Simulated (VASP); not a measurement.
# LuPd2O2 at 2 levels of theory: results, times and hardware

The system is a crystal of composition LuPd2O2. A run at the r²SCAN level (5 atoms, 12×12×6 k mesh) needed 54 min in VASP, with 1 MPI rank on an Intel Xeon.

Cell: 5 atoms, space group P4/mmm, edges of 3.172, 3.172 and 8.177 Å, angles of 90°, 16.45 Å³ per atom. Single points with forces, stress and populations, run with VASP 6.6.1. Settings: a 12×12×6 k mesh; spin-polarised. Hardware for each run: 1 MPI rank on an Intel Xeon.
- PBE (plane waves to 600 eV with PAW (Lu, O, Pd)): 14 min; no gap, pressure 0.1 GPa, largest force 0.063 eV/Å
- r²SCAN (plane waves to 660 eV with PAW (Lu, O, Pd)): 54 min; no gap, pressure −3.1 GPa, largest force 0.076 eV/Å

No ratio is drawn from the two times, since the runs differ in settings. The time of r²SCAN includes a first step with PBE, which took 17 min.

Each step of the r²SCAN run was launched with `mpirun -np 1 vasp_std > vasp.out`.

Times are wall-clock times, each measured once on a shared host, where other jobs can slow it. The results hold for the settings shown, and need not be converged.
